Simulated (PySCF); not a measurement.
Timings for C5H9O2: r²SCAN and ωB97X

C5H9O2 (SMILES C=C(C)C(C)([O-])O) has 16 atoms, and is taken here with a charge of −1 and with spin multiplicity 1. A run at the ωB97X-D3(BJ)/ma-def2-TZVP level (299 basis functions) needed 22 s in PySCF, on 1 thread of an Arm Neoverse V2. Every run below took under a minute.

Neighbour distances: C–O 1.31 to 1.48 Å, C–C 1.34 to 1.55 Å, O–H 0.97 Å, C–H 1.09 to 1.10 Å. Single points, computed with PySCF 2.14.0 (with in-house routines). Settings: density fitting. Hardware for each run: 1 thread of an Arm Neoverse V2.

Method        Basis                         Energy (hartree)  HOMO–LUMO gap (eV)  Wall time  Notes
r²SCAN        pcseg-1 (143 functions)       −346.12307        3.42                13 s
ωB97X-D3(BJ)  ma-def2-TZVP (299 functions)  −346.72222        8.14                22 s       continuum solvent, toluene

No ratio is drawn from the two times, since the runs differ in settings. The highest filled level lies above zero in at least one run, where the extra charge is then held only by the finite basis.

Times are wall-clock times, each measured once on a host shared with other jobs, which makes it rough. The results hold for the settings shown, and need not be converged.
